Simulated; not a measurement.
# Timings for GeSiHSF: HF and r²SCAN

GeSiHSF (SMILES [F][Ge][SiH]=S) has 5 atoms, and is taken here as neutral and with spin multiplicity 3, which need not be its ground state. A run at the r²SCAN-D4/def2-SVP level (87 basis functions) finished in 3.3 s, on 2 threads of an Arm Neoverse V2.

Neighbour distances: Ge–Si 2.39 Å, Ge–F 1.82 Å, Si–S 2.02 Å, Si–H 1.47 Å. Single points, run with an electronic-structure code. Settings: unrestricted. Each one ran with 2 threads of an Arm Neoverse V2.

| Method | Basis | Energy (hartree) | Wall time | Notes |
| --- | --- | --- | --- | --- |
| r²SCAN-D4 | def2-SVP (87 functions) | −2864.47434 | 3.3 s | no search from other starts |
| HF | STO-3G (42 functions) | −2829.06124 | 2.0 s |  |

No cost ratio is given, since the runs differ in settings.

The r²SCAN-D4/def2-SVP run was launched with `dft run input.yaml --threads 2 --pin off --max-ram 4350MiB --events-out events.jsonl --progress --plain --runs-dir runs`.

Times are wall-clock times, each measured once on a host shared with other jobs, which makes it rough. The program was a development build of December 2026, and later builds may differ in speed. Unless noted, its times include a search for a lower state from other starts. Results belong to these settings; their convergence is not shown here.
